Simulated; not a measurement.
# How long does PBE0 take for C5H9N?

C5H9N (SMILES CC1CCC1=N) has 15 atoms, and is taken here as neutral and with spin multiplicity 3, which need not be its ground state. A run at the PBE0/def2-SVPD level (192 basis functions) finished in 50 s, on 2 threads of an Intel Xeon at 2.5 GHz (Skylake/Cascade Lake). Every run below took under a minute.

Neighbour distances: C–N 1.27 Å, C–C 1.52 to 1.56 Å, N–H 1.03 Å, C–H 1.10 to 1.11 Å. Single point, computed with an electronic-structure code. Settings: def2-SVPD (192 functions); unrestricted. PBE0 took 50 s on 2 threads of an Intel Xeon at 2.5 GHz (Skylake/Cascade Lake). Result: energy −250.03125 hartree.

Another geometry was used too. Neighbour distances: C–N 1.25 Å, C–C 1.50 to 1.54 Å, N–H 1.02 Å, C–H 1.09 Å. Single point, run with an electronic-structure code. Settings: def2-SVP (129 functions); unrestricted; no search from other starts. r²SCAN-D4 took 9.9 s on 2 threads of an Intel Xeon at 2.5 GHz (Skylake/Cascade Lake). Result: energy −250.16673 hartree.

The PBE0/def2-SVPD run was launched with `dft run input.yaml --threads 2 --pin off --max-ram 5220MiB --events-out events.jsonl --progress --plain --runs-dir runs`.

Each time is the wall time of a single run on a shared host, where other jobs can slow it. The times of the program are those of a development build of December 2026. Unless noted, its times include a search for a lower state from other starts. Results belong to these settings; their convergence is not shown here.
